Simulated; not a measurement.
VSi62C64: results and run times by method

The system is a supercell of composition VSi62C64 with a charge of +1 per cell. A run at the HSE06 level (127 atoms, 1×1×1 shifted k mesh) needed 31 s, on one NVIDIA H100 GPU and 4 threads of an AMD EPYC 7R13 (Zen 3), building on an earlier run.

Cell: 127 atoms, edges of 12.388 Å, angles of 60°, 10.58 Å³ per atom. Single points with forces, run with an electronic-structure code. Settings: no spin polarisation. Hardware for each run: one NVIDIA H100 GPU and 4 threads of an AMD EPYC 7R13 (Zen 3).

Method  Basis                         k mesh         Gap (eV)  Largest force (eV/Å)  Wall time  Notes
PBE     PAW (an earlier set), 420 eV  2×2×2 shifted  0.17      0.306                 13 s       started from an earlier run; also populations and analysis of states
r²SCAN  PAW (an earlier set), 500 eV  2×2×2 shifted  0.20      0.202                 6.5 s
HSE06   PAW (an earlier set), 420 eV  1×1×1 shifted  –         0.640                 31 s       started from an earlier run; also populations and analysis of states

No ratio to PBE is drawn for r²SCAN or HSE06, since the runs differ in settings. At one k point in this cell, the results of HSE06 may be off.

Each time is the wall time of a single run on a shared host, where other jobs can slow it. Other jobs may have used the GPU too. The times of the program are those of a development build of December 2026. Gaps lie between the cell's highest filled and lowest empty level on the k mesh. The results hold for the settings shown, and need not be converged.
